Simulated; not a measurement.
# How long does r²SCAN take for CHS2Sn?

CHS2Sn (SMILES S=[C]1[S][SnH]1) has 5 atoms, and is taken here as neutral and with spin multiplicity 2. A run at the r²SCAN-D4/def2-SVP level (81 basis functions) needed 12 s, on 1 thread of an AMD EPYC (Zen 3).

Neighbour distances: Sn–S 2.59 Å, Sn–C 2.38 Å, C–S 1.59 to 1.65 Å, Sn–H 1.81 Å. Single points, computed with an electronic-structure code. Settings: unrestricted. Each run used 1 thread of an AMD EPYC (Zen 3).

| Method | Basis | Energy (hartree) | Wall time | Notes |
| --- | --- | --- | --- | --- |
| r²SCAN-D4 | def2-SVP (81 functions) | −1049.08904 | 12 s | no search from other starts; core potential |
| HF | STO-3G (51 functions) | −6787.55021 | 19 s |  |

No cost ratio is given, since the runs differ in settings.

The r²SCAN-D4/def2-SVP run was launched with `dft run input.yaml --threads 1 --pin off --max-ram 2610MiB --events-out events.jsonl --progress --plain --runs-dir runs`.

Times are wall-clock times, each measured once on a shared host, where other jobs can slow it. The program was a development build of December 2026, and later builds may differ in speed. Unless noted, its times include a search for a lower state from other starts. The results hold for the settings shown, and need not be converged.
